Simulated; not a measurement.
# What CAM-B3LYP and PBE0 cost for WH5BrF2

WH5BrF2 has 9 atoms, and is taken here as neutral and with spin multiplicity 1. A geometry optimisation at the PBE0/def2-SVP level (117 basis functions) took 2.0 min, on 2 threads of an Intel Xeon Platinum 8488C (Sapphire Rapids). Every run below took under five minutes.

Neighbour distances at the start: W–F 1.82 to 1.89 Å, W–H 1.67 to 1.68 Å, Br–H 1.50 Å. No bond of normal length joins WH4F2 and HBr, which come within 2.12 Å. Geometry optimisation, computed with an electronic-structure code. Settings: def2-SVP (117 functions); core potential. PBE0 took 2.0 min on 2 threads of an Intel Xeon Platinum 8488C (Sapphire Rapids). Result: energy −2842.97004 hartree, dipole 2.93 D.

Neighbour distances at the start: W–F 1.82 to 1.87 Å, W–H 1.67 to 1.73 Å, Br–H 1.50 Å. No bond of normal length joins WH4F2 and HBr, which come within 2.12 Å. Geometry optimisation, computed with an electronic-structure code. Settings: def2-SVP (117 functions); core potential. CAM-B3LYP-D4 took 34 s on 4 threads of an Arm Neoverse V2. Result: energy −2843.50103 hartree, dipole 2.15 D.

The PBE0 run was launched with `dft run input.yaml --threads 2 --pin off --max-ram 3072MiB --backend cpu --events-out ev --progress --plain --runs-dir out`.

Times are wall-clock times, each measured once on a host shared with other jobs, which makes it rough. The times of the program are those of a development build of December 2026. Unless noted, its times include a search for a lower state from other starts. The results hold for the settings shown, and need not be converged.
